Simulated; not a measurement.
# How long does PBE0 take for ZnSi2H4?

ZnSi2H4 (SMILES [SiH2]=[SiH][ZnH]) has 7 atoms, and is taken here as neutral and with spin multiplicity 3, which need not be its ground state. A run at the PBE0/def2-TZVPD level (173 basis functions) finished in 5.7 s, on 1 thread of an AMD EPYC 9R45 (Zen 5).

Neighbour distances: Zn–Si 2.30 Å, Si–Si 2.17 Å, Zn–H 1.55 Å, Si–H 1.49 Å. Single point, computed with an electronic-structure code. Settings: def2-TZVPD (173 functions); unrestricted. PBE0 took 5.7 s on 1 thread of an AMD EPYC 9R45 (Zen 5). Result: energy −2360.18694 hartree.

Another geometry was used too. Neighbour distances: Zn–Si 2.35 Å, Si–Si 2.22 Å, Zn–H 1.60 Å, Si–H 1.47 to 1.49 Å. Single point, computed with an electronic-structure code. Settings: def2-SVP (87 functions); unrestricted; no search from other starts. r²SCAN-D4 took 2.3 s on 1 thread of an AMD EPYC 9R45 (Zen 5). Result: energy −2360.14641 hartree.

The PBE0/def2-TZVPD run was launched with `dft run input.yaml --threads 1 --pin off --max-ram 2610MiB --events-out events.jsonl --progress --plain --runs-dir runs`.

Each time is the wall time of a single run on a host shared with other jobs, which makes it rough. The program was a development build of December 2026, and later builds may differ in speed. Unless noted, its times include a search for a lower state from other starts. Results belong to these settings; their convergence is not shown here.
